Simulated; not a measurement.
What PBE and HSE06 cost for CuGa15As16

The system is a supercell of composition CuGa15As16 with a charge of −1 per cell. A run at the HSE06 level (32 atoms, 1×1×1 shifted k mesh) needed 64 s, on one NVIDIA H100 GPU and 2 threads of an AMD EPYC 7R13 (Zen 3), building on an earlier run. Every run below took under ten minutes.

Cell: 32 atoms, edges of 9.812 Å, angles of 109.5°, 22.72 Å³ per atom. Single points with forces, run with an electronic-structure code. Settings: a 1×1×1 shifted k mesh; spin-polarised; total moment held. Each one ran with one NVIDIA H100 GPU and 2 threads of an AMD EPYC 7R13 (Zen 3).

Method  Basis                         Gap (eV)  Largest force (eV/Å)  Net moment (μB)  Wall time  Notes
PBE     PAW (an earlier set), 550 eV  0.12      0.019                 1.00             4.3 s
r²SCAN  PAW (an earlier set), 500 eV  0.21      0.131                 1.00             5.6 s
HSE06   PAW (an earlier set), 420 eV  –         0.226                 –                64 s       started from an earlier run; also populations, field gradients and analysis of states

No ratio to PBE is drawn for r²SCAN or HSE06, since the runs differ in settings. At one k point in this cell, the results of HSE06 may be off.

Another structure of this composition, at the start: 32 atoms, edges of 9.814 Å, angles of 109.5°, 22.74 Å³ per atom. Relaxation of the atoms, computed with an electronic-structure code. Further output: populations and fields on a grid. Settings: plane waves to 500 eV with PAW; a 2×2×2 shifted k mesh; spin-polarised. r²SCAN took 6.4 min on 8 threads of an Intel Xeon Platinum 8488C (Sapphire Rapids). Result: no gap, net moment 1.00 μB.

The r²SCAN (relaxation) run was launched with:
    dft run input.yaml --threads 8 --pin off --max-ram 20480MiB --backend cpu --events-out ev --progress --plain --runs-dir out

Times are wall-clock times, each measured once on a shared host, where other jobs can slow it. Other jobs may have used the GPU too. The program was a development build of December 2026, and later builds may differ in speed. With spin, its times can include a search for a lower state. Gaps lie between the cell's highest filled and lowest empty level on the k mesh. The 1×1×1 mesh is coarse, and a denser one would cost more. Some runs may not have reached the lowest state. The results hold for the settings shown, and need not be converged.
